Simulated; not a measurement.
How long does CCSD(T) take for Si2SbHBrF?

Si2SbHBrF has 6 atoms, and is taken here as neutral and with spin multiplicity 1. A run at the CCSD(T)/def2-SVP level (113 basis functions) finished in 9.9 s, on 2 threads of an Intel Xeon 6975P-C (Granite Rapids). Every run below took under a minute.

Neighbour distances: Si–Sb 2.46 to 2.49 Å, Si–Br 2.33 to 2.69 Å, Si–F 1.62 Å, Si–H 1.49 Å. Single points, run with an electronic-structure code. Settings: core potential. Each one ran with 2 threads of an Intel Xeon 6975P-C (Granite Rapids).

Method   Basis                       Energy (hartree)  Correlation energy (hartree)  HOMO–LUMO gap (eV)  Dipole (D)  Wall time  Notes
PBE0     def2-TZVPD (248 functions)  −3493.37037       –                             3.79                1.12        8.7 s      also forces
MP2      def2-TZVPP (227 functions)  −3490.79538       −1.09082                      –                   –           6.9 s      24 frozen orbitals
CCSD(T)  def2-SVP (113 functions)    −3489.79560       −0.75569                      –                   –           9.9 s      24 frozen orbitals

No ratio to PBE0/def2-TZVPD is drawn for MP2/def2-TZVPP or CCSD(T)/def2-SVP, since the runs differ in settings.

The CCSD(T)/def2-SVP run was launched with:
    dft run input.yaml --threads 2 --pin off --max-ram 4350MiB --events-out events.jsonl --progress --plain --runs-dir runs

Times are wall-clock times, each measured once on a shared host, where other jobs can slow it. The times of the program are those of a development build of December 2026. Unless noted, its times include a search for a lower state from other starts. The results hold for the settings shown, and need not be converged.
